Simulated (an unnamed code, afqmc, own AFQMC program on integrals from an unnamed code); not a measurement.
# WO: results and run times by method

WO has 2 atoms, and is taken here as neutral and with spin multiplicity 5, which need not be its ground state. A run at the AFQMC/HF/def2-TZVPP level (87 basis functions) finished in afqmc, on one NVIDIA H100 GPU and 2 threads of an AMD EPYC 7R13 (Zen 3), building on an earlier run.

Neighbour distances: W–O 1.70 Å. Single points, computed with the unnamed code. Settings: unrestricted; core potential.

| Method | Basis | Energy (hartree) | Correlation energy (hartree) | Wall time | Hardware | Notes |
| --- | --- | --- | --- | --- | --- | --- |
| PBE | def2-SVP (46 functions) | −142.12416 | – | 5.0 s | 1 thread, Arm Neoverse V2 |  |
| revPBE | def2-SVP (46 functions) | −142.21611 | – | 3.4 s | 1 thread, Arm Neoverse V2 |  |
| r²SCAN | def2-SVP (46 functions) | −142.16033 | – | 7.5 s | 1 thread, Arm Neoverse V2 |  |
| HF | def2-SVP (46 functions) | −141.13671 | – | 0.90 s | 1 thread, Arm Neoverse V2 |  |
| B3LYP | def2-SVP (46 functions) | −142.17161 | – | 2.2 s | 1 thread, Arm Neoverse V2 |  |
| PBE0 | def2-SVP (46 functions) | −142.06333 | – | 1.9 s | 1 thread, Arm Neoverse V2 |  |
| ωB97M-V | def2-SVP (46 functions) | −142.03110 | – | 9.5 s | 1 thread, Arm Neoverse V2 |  |
| B2PLYP | def2-SVP (46 functions) | −141.88813 | – | 3.2 s | 1 thread, Arm Neoverse V2 | 5 frozen orbitals |
| MP2 | def2-SVP (46 functions) | −141.55529 | −0.41858 | 1.5 s | 1 thread, Arm Neoverse V2 | no frozen orbitals; also forces |
| RPA@PBE | def2-SVP (46 functions) | −141.56872 | −0.46925 | 8.0 s | 1 thread, Arm Neoverse V2 | 5 frozen orbitals |
| CCSD(T) | def2-SVP (46 functions) | −141.44609 | −0.30937 | 7.0 s | 1 thread, Arm Neoverse V2 | 5 frozen orbitals |
| CCSD(T) | def2-QZVPP (138 functions) | −141.67159 | −0.40785 | 16 s | 1 × NVIDIA H100 + 1 thread, AMD EPYC 7R13 (Zen 3) | 5 frozen orbitals |
| CCSDT(Q) | def2-SVP (46 functions) | −141.44986 | −0.31314 | 41 s | 1 thread, Arm Neoverse V2 | 5 frozen orbitals |

No ratio to PBE/def2-SVP is drawn for the higher levels, because of different hardware or settings or searches for a lower state. ⟨S²⟩ of the unrestricted determinant reaches 6.27, against 6.00 for a pure spin state. CCSDT(Q)/def2-SVP lies 3.77 millihartree below CCSD(T)/def2-SVP. The T1 diagnostic reaches 0.060, so coupled cluster is less dependable here than usual.

The geometry is the same as above. Single point, run with afqmc (an in-house AFQMC program). Settings: def2-TZVPP (87 functions); unrestricted; 12 correlated electrons; integrals made beforehand; AFQMC/HF (phaseless, with the HF trial state; statistical error 1.16 millihartree) on one NVIDIA H100 GPU and 2 threads of an AMD EPYC 7R13 (Zen 3). Result: energy −141.64247 hartree.

The AFQMC/HF/def2-TZVPP run was launched with `afqmc ham --method phaseless --trial hf --walkers 1800 --populations 20 --least-time 40 --time-step 0.005 --steps-per-block 20 --equilibration-blocks 160 --max-blocks 4000 --target-error 0.0010500000000000002 --factor-cut 1e-05 --start spin_pure --seed 8324 --taylor-order 6`.

Each time is the wall time of a single run on a host shared with other jobs, which makes it rough. Other jobs may have used the GPU too. The unnamed code was a development build of December 2026, and later builds may differ in speed. Unless noted, its times include a search for a lower state from other starts. The results hold for the settings shown, and need not be converged.
